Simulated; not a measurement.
# What PBE and RPA@PBE cost for ReAu6

ReAu6 has 7 atoms, and is taken here with a charge of −1 and with spin multiplicity 1. A run at the RPA@PBE/def2-TZVPD level (301 basis functions) took 2.1 min, on 4 threads of an Arm Neoverse V2, building on an earlier run. Every run below took under five minutes.

Neighbour distances: Au–Au 2.75 to 3.11 Å, Re–Au 2.57 to 2.81 Å. Single points, computed with an electronic-structure code. Settings: def2-TZVPD (301 functions); no search from other starts; core potential; started from an earlier run. Each one ran with 4 threads of an Arm Neoverse V2.

| Method | Energy (hartree) | Correlation energy (hartree) | HOMO–LUMO gap (eV) | Wall time | Notes |
| --- | --- | --- | --- | --- | --- |
| PBE-D4 | −893.30994 | – | 0.09 | 12 s | also forces |
| r²SCAN-D4 | −893.36759 | – | 0.45 | 24 s |  |
| PBE0-D4 | −892.91738 | – | 2.16 | 23 s |  |
| r²SCAN0-D4 | −892.89758 | – | 2.42 | 50 s |  |
| PBE-QIDH | −891.65567 | – | – | 53 s | no frozen orbitals |
| MP2 | −889.60360 | −3.26098 | – | 34 s | no frozen orbitals |
| RPA@PBE | −890.19401 | −4.06467 | – | 2.1 min | no frozen orbitals |

No ratio to PBE-D4 is drawn for the higher levels, since the runs differ in settings.

The RPA@PBE run was launched with `dft run in.yaml --threads 4 --pin off --events-out ev --progress --plain --max-ram 4787MiB`.

Times are wall-clock times, each measured once on a shared host, where other jobs can slow it. The program was a development build of December 2026, and later builds may differ in speed. Results belong to these settings; their convergence is not shown here.
